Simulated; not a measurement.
# C7H6OS: results and run times by method

C7H6OS (SMILES O=C(S)c1ccccc1) has 15 atoms, and is taken here as neutral and with spin multiplicity 1. A geometry optimisation at the B3LYP-D4/def2-TZVP level (321 basis functions) needed 2.0 min, on 4 threads of an Intel Xeon Platinum 8375C (Ice Lake). Every run below took under five minutes.

Neighbour distances at the start include: C–S 1.82 Å, C–O 1.22 Å, C–C 1.40 to 1.50 Å, S–H 1.36 Å. Geometry optimisations, run with an electronic-structure code.

| Method | Basis | Energy (hartree) | Dipole (D) | Wall time | Hardware |
| --- | --- | --- | --- | --- | --- |
| PBE-D4 | def2-SVP (160 functions) | −742.83464 | 2.14 | 9.3 s | 4 threads, Intel Xeon Platinum 8488C (Sapphire Rapids) |
| r²SCAN-D4 | def2-TZVP (321 functions) | −743.70844 | 2.50 | 94 s | 4 threads, Intel Xeon Platinum 8375C (Ice Lake) |
| HF | 6-31G* (151 functions) | −740.95136 | 2.56 | 18 s | 4 threads, Intel Xeon Platinum 8488C (Sapphire Rapids) |
| B3LYP-D4 | def2-TZVP (321 functions) | −743.96989 | 2.52 | 2.0 min | 4 threads, Intel Xeon Platinum 8375C (Ice Lake) |
| PBE0-D4 | def2-TZVP (321 functions) | −743.39231 | 2.44 | 1.9 min | 4 threads, AMD EPYC 7R43 (Zen 3) |

No ratio to PBE-D4/def2-SVP is drawn for r²SCAN-D4/def2-TZVP, B3LYP-D4/def2-TZVP or PBE0-D4/def2-TZVP, since the runs differ in hardware and settings.

The B3LYP-D4/def2-TZVP run was launched with `dft run input.yaml --threads 4 --pin off --max-ram 10240MiB --backend cpu --events-out ev --progress --plain --runs-dir out`.

Times are wall-clock times, each measured once on a host shared with other jobs, which makes it rough. The program was a development build of December 2026, and later builds may differ in speed. Unless noted, its times include a search for a lower state from other starts. Results belong to these settings; their convergence is not shown here.
